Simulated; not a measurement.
C2H11NOSi2 at 3 levels of theory: results, times and hardware

C2H11NOSi2 (SMILES CO[SiH2]N[SiH2]C) has 17 atoms, and is taken here as neutral and with spin multiplicity 1. A run at the CCSD(T)/def2-SVP level (147 basis functions) needed 73 s, on 2 threads of an Intel Xeon at 2.5 GHz (Skylake/Cascade Lake). Every run below took under five minutes.

Neighbour distances include: Si–O 1.67 Å, Si–N 1.74 to 1.75 Å, Si–C 1.88 Å, C–O 1.41 Å. Single points, computed with an electronic-structure code. Each run used 2 threads of an Intel Xeon at 2.5 GHz (Skylake/Cascade Lake).

Method   Basis                       Energy (hartree)  Correlation energy (hartree)  Wall time  Notes
MP2      def2-TZVPP (362 functions)  −790.58874        −1.05168                      42 s       14 frozen orbitals
CCSD(T)  def2-SVP (147 functions)    −790.01321        −0.93912                      73 s       14 frozen orbitals

No cost ratio is given, since the runs differ in settings.

Another geometry was used too. Neighbour distances include: Si–O 1.62 Å, Si–N 1.73 Å, Si–C 1.90 Å, C–O 1.39 Å. Single point, computed with an electronic-structure code. Settings: def2-SVP (147 functions); no search from other starts. r²SCAN-D4 took 5.7 s on 2 threads of an Intel Xeon at 2.5 GHz (Skylake/Cascade Lake). Result: energy −791.35364 hartree, HOMO–LUMO gap 6.56 eV.

The CCSD(T)/def2-SVP run was launched with:
    dft run input.yaml --threads 2 --pin off --max-ram 5220MiB --events-out events.jsonl --progress --plain --runs-dir runs

Times are wall-clock times, each measured once on a host shared with other jobs, which makes it rough. The program was a development build of December 2026, and later builds may differ in speed. Unless noted, its times include a search for a lower state from other starts. The results hold for the settings shown, and need not be converged.
